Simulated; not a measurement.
# InNH4SO at 11 levels of theory: results, times and hardware

InNH4SO (SMILES [NH2][In]([OH])[SH]) has 8 atoms, and is taken here as neutral and with spin multiplicity 1. A run at the CCSD(T)/def2-TZVPP level (210 basis functions) took 72 s, on 4 threads of an AMD EPYC 7B13 (Zen 3). Every run below took under five minutes.

Neighbour distances include: In–S 2.38 Å, In–O 1.98 Å, In–N 2.01 Å, S–H 1.34 Å. Single points, run with an electronic-structure code. Settings: core potential. Hardware for each run: 4 threads of an AMD EPYC 7B13 (Zen 3).

| Method | Basis | Energy (hartree) | Correlation energy (hartree) | HOMO–LUMO gap (eV) | Dipole (D) | Wall time | Notes |
| --- | --- | --- | --- | --- | --- | --- | --- |
| LDA | def2-TZVPP (210 functions) | −718.15387 | – | 3.74 | – | 1.1 s |  |
| revPBE-D4 | def2-TZVPP (210 functions) | −720.79502 | – | 3.88 | – | 1.4 s |  |
| B97M-V | def2-TZVPP (210 functions) | −720.71001 | – | 4.29 | – | 5.5 s |  |
| r²SCAN-D4 | def2-TZVPP (210 functions) | −720.82341 | – | 4.38 | 1.68 | 3.2 s | also forces |
| HSE06-D4 | def2-TZVPP (210 functions) | −720.54971 | – | 5.27 | – | 2.4 s |  |
| LC-ωPBE | def2-TZVPP (210 functions) | −720.68520 | – | 11.03 | – | 2.0 s |  |
| PBE0-D4 | def2-TZVPP (210 functions) | −720.56480 | – | 6.04 | – | 2.0 s |  |
| B2PLYP | def2-TZVPP (210 functions) | −720.41400 | – | – | – | 3.9 s | 11 frozen orbitals |
| MP2 | def2-QZVPP (386 functions) | −719.70245 | −1.16856 | – | – | 11 s | 11 frozen orbitals |
| RPA@PBE | def2-TZVPP (210 functions) | −719.86907 | −1.41683 | – | – | 4.2 s | 11 frozen orbitals |
| CCSD(T) | def2-TZVPP (210 functions) | −719.49429 | −0.98000 | – | – | 72 s | 11 frozen orbitals |

On like hardware and at like settings, B2PLYP/def2-TZVPP took about 3.7 times as long as LDA/def2-TZVPP, RPA@PBE/def2-TZVPP about 4.0 times and CCSD(T)/def2-TZVPP about 69 times. No ratio to LDA/def2-TZVPP is drawn for r²SCAN-D4/def2-TZVPP or MP2/def2-QZVPP, since the runs differ in settings.

Neighbour distances at the start include: In–S 2.40 Å, In–O 1.96 Å, In–N 2.07 Å, S–H 1.33 Å. Geometry optimisation, run with an electronic-structure code. Settings: def2-TZVP (173 functions); core potential. PBE0-D4 took 28 s on one NVIDIA H100 GPU and 2 threads of an AMD EPYC 7R13 (Zen 3). Result: energy −720.56019 hartree, dipole 2.43 D.

The CCSD(T)/def2-TZVPP run was launched with `dft run in.yaml --threads 4 --pin off --events-out ev --progress --plain --max-ram 10444MiB`.

Each time is the wall time of a single run on a host shared with other jobs, which makes it rough. Other jobs may have used the GPU too. The times of the program are those of a development build of December 2026. Unless noted, its times include a search for a lower state from other starts. The results hold for the settings shown, and need not be converged.
